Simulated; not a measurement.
# The cost of calculations on Si2NH6SF

Si2NH6SF (SMILES F[SiH](S)N[SiH3]) has 11 atoms, and is taken here as neutral and with spin multiplicity 1. A run at the CCSD(T)/def2-SVP level (112 basis functions) finished in 8.4 s, on 2 threads of an Intel Xeon Platinum 8259CL (Cascade Lake). Every run below took under ten seconds.

Neighbour distances include: Si–S 2.14 Å, Si–F 1.63 Å, Si–N 1.72 to 1.75 Å, S–H 1.35 Å. Single points, run with an electronic-structure code. Each run used 2 threads of an Intel Xeon Platinum 8259CL (Cascade Lake).

| Method | Basis | Energy (hartree) | Correlation energy (hartree) | Wall time | Notes |
| --- | --- | --- | --- | --- | --- |
| MP2 | def2-TZVPP (272 functions) | −1133.93156 | −0.88397 | 8.7 s | 17 frozen orbitals |
| CCSD(T) | def2-SVP (112 functions) | −1133.24898 | −0.75289 | 8.4 s | 17 frozen orbitals |

No cost ratio is given, since the runs differ in settings.

Another geometry was used too. Neighbour distances include: Si–S 2.14 Å, Si–F 1.61 Å, Si–N 1.71 to 1.74 Å, S–H 1.32 Å. Single point, run with an electronic-structure code. Settings: def2-SVP (112 functions); no search from other starts. r²SCAN-D4 took 2.4 s on 2 threads of an Intel Xeon Platinum 8259CL (Cascade Lake). Result: energy −1134.93143 hartree, HOMO–LUMO gap 6.33 eV.

The CCSD(T)/def2-SVP run was launched with `dft run input.yaml --threads 2 --pin off --max-ram 5220MiB --events-out events.jsonl --progress --plain --runs-dir runs`.

Each time is the wall time of a single run on a host shared with other jobs, which makes it rough. The times of the program are those of a development build of December 2026. Unless noted, its times include a search for a lower state from other starts. Results belong to these settings; their convergence is not shown here.
